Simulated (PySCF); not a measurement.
The cost of calculations on C5H7F2NSi

C5H7F2NSi (SMILES C#C[SiH](C(F)F)N1CC1) has 16 atoms, and is taken here as neutral and with spin multiplicity 1. An NMR calculation at the PBE0/pcSseg-1 level (195 basis functions) finished in 27 s in PySCF, on 1 thread of an Arm Neoverse V2. Every run below took under a minute.

Neighbour distances include: Si–N 1.71 Å, Si–C 1.86 to 1.93 Å, C–F 1.36 Å, C–N 1.43 Å. NMR calculations, computed with PySCF 2.14.0 (with in-house routines). Settings: pcSseg-1 (195 functions); density fitting; continuum solvent, benzene. Hardware for each run: 1 thread of an Arm Neoverse V2.

Method  Mean C shielding (ppm)  Mean H shielding (ppm)  HOMO–LUMO gap (eV)  Wall time
BLYP    106.1                   28.68                   4.57                21 s
PBE0    115.0                   28.61                   6.84                27 s

With matching settings and hardware, PBE0 took about 1.3 times as long as BLYP.

Each time is the wall time of a single run on a shared host, where other jobs can slow it. The results hold for the settings shown, and need not be converged.
